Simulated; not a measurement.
Timings for C3H8N: PBE, MP2 and more

C3H8N (SMILES C=[N+](C)C) has 12 atoms, and is taken here with a charge of +1 and with spin multiplicity 1. A run at the MP2/def2-QZVPP level (464 basis functions) took 18 s, on 4 threads of an Intel Xeon at 2.7 GHz. Every run below took under a minute.

Neighbour distances: C–N 1.27 to 1.46 Å, C–H 1.08 to 1.09 Å. Single points, computed with an electronic-structure code. Hardware for each run: 4 threads of an Intel Xeon at 2.7 GHz.

Method     Basis                       Energy (hartree)  Correlation energy (hartree)  Wall time  Notes
LDA        def2-TZVPP                  −172.09323        –                             1.1 s
PBE-D4     def2-TZVPP                  −173.45070        –                             1.6 s
r²SCAN-D4  def2-TZVPP                  −173.57376        –                             2.7 s
B3LYP-D4   def2-TZVPP                  −173.70024        –                             1.8 s
PBE0-D4    def2-SVP (96 functions)     −173.28234        –                             0.78 s
ωB97M-V    def2-TZVPP                  −173.58645        –                             4.3 s
B2PLYP     def2-TZVPP                  −173.52393        –                             3.8 s      4 frozen orbitals
MP2        def2-QZVPP (464 functions)  −173.29456        −0.75003                      18 s       4 frozen orbitals
CCSD(T)    def2-TZVPP                  −173.31322        −0.77703                      54 s       4 frozen orbitals

On like hardware and at like settings, ωB97M-V/def2-TZVPP took about 2.7 times as long as PBE-D4/def2-TZVPP, B2PLYP/def2-TZVPP about 2.4 times and CCSD(T)/def2-TZVPP about 34 times. No ratio to PBE-D4/def2-TZVPP is drawn for PBE0-D4/def2-SVP or MP2/def2-QZVPP, since the runs differ in settings.

The MP2/def2-QZVPP run was launched with:
    dft run input.yaml --threads 4 --pin off --max-ram 10240MiB --backend cpu --events-out ev --progress --plain --runs-dir out

Each time is the wall time of a single run on a shared host, where other jobs can slow it. The program was a development build of December 2026, and later builds may differ in speed. Unless noted, its times include a search for a lower state from other starts. The results hold for the settings shown, and need not be converged.
